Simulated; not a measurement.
# The cost of calculations on LaPdSb

The system is a crystal of composition LaPdSb. A relaxation of cell and atoms at the r²SCAN level (6 atoms, 9×9×6 k mesh) took 6.0 min, on 1 thread of an Arm Neoverse N1.

Starting cell: 6 atoms, space group P6_3/mmc, edges of 4.622, 4.622 and 8.292 Å, angles of 90°, 90° and 120°, 25.57 Å³ per atom. Relaxations of cell and atoms, run with an electronic-structure code. Settings: no spin polarisation.

| Method | Basis | k mesh | Relaxed volume (Å³/atom) | Gap (eV) | Wall time | Hardware |
| --- | --- | --- | --- | --- | --- | --- |
| PBE | PAW, 420 eV | 12×12×6 | 25.72 | none | 3.1 min | 1 thread, Arm Neoverse V1 |
| r²SCAN | PAW, 500 eV | 9×9×6 | 25.56 | none | 6.0 min | 1 thread, Arm Neoverse N1 |

No cost ratio is given, since the runs differ in hardware and settings.

The r²SCAN run was launched with `dft run input.yaml --threads 1 --pin off --max-ram 2560MiB --backend cpu --events-out ev --progress --plain --runs-dir out`.

Each time is the wall time of a single run on a shared host, where other jobs can slow it. The times of the program are those of a development build of December 2026. The results hold for the settings shown, and need not be converged.
